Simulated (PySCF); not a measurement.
C4H7ClO: results and run times by method

C4H7ClO (SMILES ClCC1COC1) has 13 atoms, and is taken here as neutral and with spin multiplicity 1. An NMR calculation at the PBE0/pcSseg-1 level (144 basis functions) finished in 13 s in PySCF, on 1 thread of an Intel Xeon Platinum 8488C (Sapphire Rapids).

Neighbour distances: C–Cl 1.79 Å, C–O 1.43 Å, C–C 1.51 to 1.54 Å, C–H 1.09 Å. NMR calculations, computed with PySCF 2.14.0 (with in-house routines). Settings: density fitting. Each one ran with 1 thread of an Intel Xeon Platinum 8488C (Sapphire Rapids).

Method   Basis                     Mean C shielding (ppm)  Mean H shielding (ppm)  HOMO–LUMO gap (eV)  Wall time  Notes
BP86     pcseg-1 (123 functions)   127.4                   27.35                   5.40                9.2 s      continuum solvent, chloroform
LC-ωPBE  pcSseg-1 (144 functions)  131.5                   27.69                   13.15               16 s
PBE0     pcSseg-1 (144 functions)  125.0                   27.50                   8.01                13 s       also field gradients

No ratio to BP86/pcseg-1 is drawn for LC-ωPBE/pcSseg-1 or PBE0/pcSseg-1, since the runs differ in settings.

Each time is the wall time of a single run on a host shared with other jobs, which makes it rough. The results hold for the settings shown, and need not be converged.
